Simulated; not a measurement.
C3H10GeO: results and run times by method

C3H10GeO (SMILES C[CH]([GeH3])CO) has 15 atoms, and is taken here as neutral and with spin multiplicity 1. A run at the CCSD(T)/def2-SVP level (138 basis functions) needed 35 s, on 2 threads of an Intel Xeon Platinum 8259CL (Cascade Lake).

Neighbour distances include: Ge–C 1.99 Å, C–O 1.42 Å, C–C 1.53 Å, Ge–H 1.55 to 1.56 Å. Single points, computed with an electronic-structure code. Each run used 2 threads of an Intel Xeon Platinum 8259CL (Cascade Lake).

Method   Basis                       Energy (hartree)  Correlation energy (hartree)  Wall time  Notes
MP2      def2-TZVPP (312 functions)  −2270.75065       −1.04034                      15 s       13 frozen orbitals
CCSD(T)  def2-SVP (138 functions)    −2270.16854       −0.94262                      35 s       13 frozen orbitals

No cost ratio is given, since the runs differ in settings.

Another geometry was used too. Neighbour distances include: Ge–C 2.00 Å, C–O 1.41 Å, C–C 1.52 Å, Ge–H 1.49 to 1.50 Å. Single point, run with an electronic-structure code. Settings: def2-SVP (138 functions); no search from other starts. r²SCAN-D4 took 1.9 s on 4 threads of an Arm Neoverse V2. Result: energy −2272.01611 hartree.

The CCSD(T)/def2-SVP run was launched with:
    dft run input.yaml --threads 2 --pin off --max-ram 5220MiB --events-out events.jsonl --progress --plain --runs-dir runs

Times are wall-clock times, each measured once on a host shared with other jobs, which makes it rough. The program was a development build of December 2026, and later builds may differ in speed. Unless noted, its times include a search for a lower state from other starts. Results belong to these settings; their convergence is not shown here.
